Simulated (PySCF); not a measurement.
# How long does PBE0 take for C5H5NSi?

C5H5NSi (SMILES C#C[SiH](C#C)N=C) has 12 atoms, and is taken here as neutral and with spin multiplicity 1. An NMR calculation at the PBE0/def2-SVP level (127 basis functions) finished in 11 s in PySCF, on 1 thread of an Arm Neoverse V1.

Neighbour distances include: Si–N 1.75 Å, Si–C 1.83 to 1.84 Å, C–N 1.26 Å, C–C 1.22 Å. NMR calculations, run with PySCF 2.14.0 (with in-house routines). Settings: density fitting. Hardware for each run: 1 thread of an Arm Neoverse V1.

| Method | Basis | Mean C shielding (ppm) | Mean H shielding (ppm) | HOMO–LUMO gap (eV) | Wall time | Notes |
| --- | --- | --- | --- | --- | --- | --- |
| BLYP | pcSseg-1 (151 functions) | 68.9 | 25.96 | 3.77 | 20 s |  |
| PBE | pcSseg-1 (151 functions) | 71.5 | 25.68 | 3.72 | 21 s |  |
| PBE0 | def2-SVP (127 functions) | 90.8 | 26.07 | 6.24 | 11 s | also field gradients |
| mPW1PW91 | pcSseg-1 (151 functions) | 72.9 | 25.87 | 6.27 | 15 s |  |
| ωB97X-D | pcSseg-1 (151 functions) | 73.1 | 25.97 | 10.00 | 18 s |  |

At the same numerical settings on the same kind of machine, ωB97X-D/pcSseg-1 took about 0.85 times as long as PBE/pcSseg-1. A ratio under one can come from fewer iterations or a quieter host. No ratio to PBE/pcSseg-1 is drawn for PBE0/def2-SVP, since the runs differ in settings.

Each time is the wall time of a single run on a shared host, where other jobs can slow it. The results hold for the settings shown, and need not be converged.
